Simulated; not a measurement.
# Al2NH8O5 at 12 levels of theory: results, times and hardware

Al2NH8O5 has 16 atoms, and is taken here as neutral and with spin multiplicity 2. A run at the CCSD(T)/def2-TZVPP level (382 basis functions) finished in 69 s, on one NVIDIA H100 GPU and 4 threads of an AMD EPYC 7R13 (Zen 3).

Neighbour distances include: Al–Al 2.73 Å, Al–O 1.70 to 1.73 Å, Al–N 1.98 Å, O–H 0.95 to 0.99 Å. No bond of normal length joins Al2NH6O4 and H2O, which come within 1.70 Å. The geometry need not be a minimum. Single points, run with an electronic-structure code. Settings: unrestricted.

| Method | Basis | Energy (hartree) | Correlation energy (hartree) | Wall time | Hardware | Notes |
| --- | --- | --- | --- | --- | --- | --- |
| LDA | def2-TZVPP (382 functions) | −915.82538 | – | 3.0 s | 1 × NVIDIA H100 + 4 threads, AMD EPYC 7R13 (Zen 3) |  |
| PBE-D4 | def2-TZVPP (382 functions) | −920.35252 | – | 3.0 s | 1 × NVIDIA H100 + 4 threads, AMD EPYC 7R13 (Zen 3) |  |
| B97M-V | def2-TZVPP (382 functions) | −920.83217 | – | 5.5 s | 1 × NVIDIA H100 + 4 threads, AMD EPYC 7R13 (Zen 3) |  |
| r²SCAN-D4 | def2-TZVPP (382 functions) | −920.82897 | – | 3.2 s | 1 × NVIDIA H100 + 4 threads, AMD EPYC 7R13 (Zen 3) |  |
| HF | STO-3G (56 functions) | −905.74199 | – | 0.40 s | 4 threads, AMD EPYC 7R13 (Zen 3) |  |
| B3LYP-D4 | def2-TZVPP (382 functions) | −921.15314 | – | 2.8 s | 1 × NVIDIA H100 + 4 threads, AMD EPYC 7R13 (Zen 3) |  |
| PBE0-D4 | def2-TZVPP (382 functions) | −920.39600 | – | 4.8 s | 1 × NVIDIA H100 + 4 threads, AMD EPYC 7R13 (Zen 3) |  |
| ωB97M-V | def2-TZVPP (382 functions) | −920.91254 | – | 4.9 s | 1 × NVIDIA H100 + 4 threads, AMD EPYC 7R13 (Zen 3) |  |
| B2PLYP | def2-TZVPP (382 functions) | −920.57447 | – | 3.6 s | 1 × NVIDIA H100 + 4 threads, AMD EPYC 7R13 (Zen 3) | 16 frozen orbitals |
| MP2 | def2-QZVPP (722 functions) | −919.56421 | −1.73055 | 9.0 s | 1 × NVIDIA H100 + 4 threads, AMD EPYC 7R13 (Zen 3) | 16 frozen orbitals |
| RPA@PBE | def2-TZVPP (382 functions) | −920.16924 | −2.47319 | 5.0 s | 1 × NVIDIA H100 + 4 threads, AMD EPYC 7R13 (Zen 3) | 16 frozen orbitals |
| CCSD(T) | def2-TZVPP (382 functions) | −919.47896 | −1.68213 | 69 s | 1 × NVIDIA H100 + 4 threads, AMD EPYC 7R13 (Zen 3) | 16 frozen orbitals |

No ratio to PBE-D4/def2-TZVPP is drawn for the higher levels, because of different settings or searches for a lower state.

The CCSD(T)/def2-TZVPP run was launched with `dft run in.yaml --threads 4 --pin off --events-out ev --progress --plain --max-ram 46080MiB --backend cuda --devices 0, --max-vram 37GiB`.

Times are wall-clock times, each measured once on a host shared with other jobs, which makes it rough. Other jobs may have used the GPU too. The times of the program are those of a development build of December 2026. Unless noted, its times include a search for a lower state from other starts. The results hold for the settings shown, and need not be converged.
